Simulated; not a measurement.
# The cost of calculations on C5H7N2O2

C5H7N2O2 (SMILES COc1[nH]cc[n+]1C=O) has 16 atoms, and is taken here with a charge of +1 and with spin multiplicity 1. A run at the r²SCAN-D4/def2-SVP level (161 basis functions) took 1.7 s, on 4 threads of an Arm Neoverse V2. Every run below took under ten seconds.

Neighbour distances include: C–O 1.18 to 1.44 Å, C–N 1.34 to 1.43 Å, C–C 1.34 Å, N–H 1.01 Å. Single points, run with an electronic-structure code. Each one ran with 4 threads of an Arm Neoverse V2.

| Method | Basis | Energy (hartree) | Wall time | Notes |
| --- | --- | --- | --- | --- |
| r²SCAN-D4 | def2-SVP (161 functions) | −453.85804 | 1.7 s | no search from other starts |
| HF | STO-3G (52 functions) | −446.08457 | 0.20 s |  |

No cost ratio is given, since the runs differ in settings.

The r²SCAN-D4/def2-SVP run was launched with `dft run input.yaml --threads 4 --pin off --max-ram 7830MiB --events-out events.jsonl --progress --plain --runs-dir runs`.

Times are wall-clock times, each measured once on a host shared with other jobs, which makes it rough. The times of the program are those of a development build of December 2026. Unless noted, its times include a search for a lower state from other starts. Results belong to these settings; their convergence is not shown here.
